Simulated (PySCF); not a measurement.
What B97-2 and PBE0 cost for C6H14OSi

C6H14OSi (SMILES CCC1C[SiH2]CCO1) has 22 atoms, and is taken here as neutral and with spin multiplicity 1. An NMR calculation at the PBE0/pcSseg-1 level (213 basis functions) finished in 67 s in PySCF, on 1 thread of an Arm Neoverse N1.

Neighbour distances include: Si–C 1.89 Å, C–O 1.40 to 1.41 Å, C–C 1.52 to 1.53 Å, Si–H 1.50 Å. NMR calculations, computed with PySCF 2.14.0 (with in-house routines). Settings: pcSseg-1 (213 functions); density fitting. Each one ran with 1 thread of an Arm Neoverse N1.

Method  Mean C shielding (ppm)  Mean H shielding (ppm)  HOMO–LUMO gap (eV)  Wall time  Notes
B97-2   146.2                   29.46                   8.31                65 s
PBE0    147.3                   29.29                   8.67                67 s       continuum solvent, water

No ratio is drawn from the two times, since the runs differ in settings.

Times are wall-clock times, each measured once on a host shared with other jobs, which makes it rough. Results belong to these settings; their convergence is not shown here.
